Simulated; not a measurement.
# The cost of calculations on Ga5H4

Ga5H4 has 9 atoms, and is taken here as neutral and with spin multiplicity 2. A run at the MP2/def2-TZVP level (264 basis functions) took 27 s, on 4 threads of an Arm Neoverse V2, building on an earlier run.

Neighbour distances: Ga–Ga 2.47 to 2.87 Å, Ga–H 1.56 to 1.91 Å. Single points, computed with an electronic-structure code. Settings: def2-TZVP (264 functions); unrestricted; no search from other starts; started from an earlier run. Each run used 4 threads of an Arm Neoverse V2.

| Method | Energy (hartree) | Correlation energy (hartree) | Dipole (D) | Wall time | Notes |
| --- | --- | --- | --- | --- | --- |
| PBE-D4 | −9625.23707 | – | 0.42 | 8.5 s | also forces |
| r²SCAN-D4 | −9626.62126 | – | – | 22 s |  |
| LC-ωPBE | −9625.35287 | – | – | 36 s |  |
| PBE0-D4 | −9625.41318 | – | – | 26 s |  |
| r²SCANh-D4 | −9626.56318 | – | – | 31 s |  |
| MP2 | −9619.62019 | −1.10991 | – | 27 s | 45 frozen orbitals |

No ratio to PBE-D4 is drawn for the higher levels, since the runs differ in settings. ⟨S²⟩ of the unrestricted determinant reaches 1.36, against 0.75 for a pure spin state.

The MP2 run was launched with `dft run in.yaml --threads 4 --pin off --events-out ev --progress --plain --max-ram 4787MiB`.

Each time is the wall time of a single run on a host shared with other jobs, which makes it rough. The program was a development build of December 2026, and later builds may differ in speed. The results hold for the settings shown, and need not be converged.
